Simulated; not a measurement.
# How long does HSE06 take for W32S63Br?

The system is a supercell of composition W32S63Br. A run at the HSE06 level (96 atoms, 1×1×1 shifted k mesh) took 1.9 min, on one NVIDIA H100 GPU and 4 threads of an AMD EPYC 7R13 (Zen 3), building on an earlier run. Every run below took under five minutes.

Cell: 96 atoms, edges of 12.508, 12.508 and 12.165 Å, angles of 90°, 90° and 120°, 17.17 Å³ per atom. Single points with forces, computed with an electronic-structure code. Settings: spin-polarised; total moment held. Hardware for each run: one NVIDIA H100 GPU and 4 threads of an AMD EPYC 7R13 (Zen 3).
- PBE (plane waves to 420 eV with PAW (an earlier set); 2×2×2 shifted mesh; started from an earlier run; also populations, field gradients and analysis of states): 40 s; no gap, largest force 0.137 eV/Å, net moment 1.00 μB
- r²SCAN (plane waves to 500 eV with PAW (an earlier set); 1×1×1 shifted mesh): 9.2 s; gap 0.08 eV, largest force 0.302 eV/Å, net moment 1.00 μB
- HSE06 (plane waves to 420 eV with PAW (an earlier set); 1×1×1 shifted mesh; started from an earlier run; also populations, field gradients and analysis of states): 1.9 min; largest force 0.534 eV/Å

No ratio to PBE is drawn for r²SCAN or HSE06, since the runs differ in settings. At one k point in this cell, the results of HSE06 may be off.

Each time is the wall time of a single run on a shared host, where other jobs can slow it. Other jobs may have used the GPU too. The program was a development build of December 2026, and later builds may differ in speed. With spin, its times can include a search for a lower state. Gaps lie between the cell's highest filled and lowest empty level on the k mesh. The results hold for the settings shown, and need not be converged.
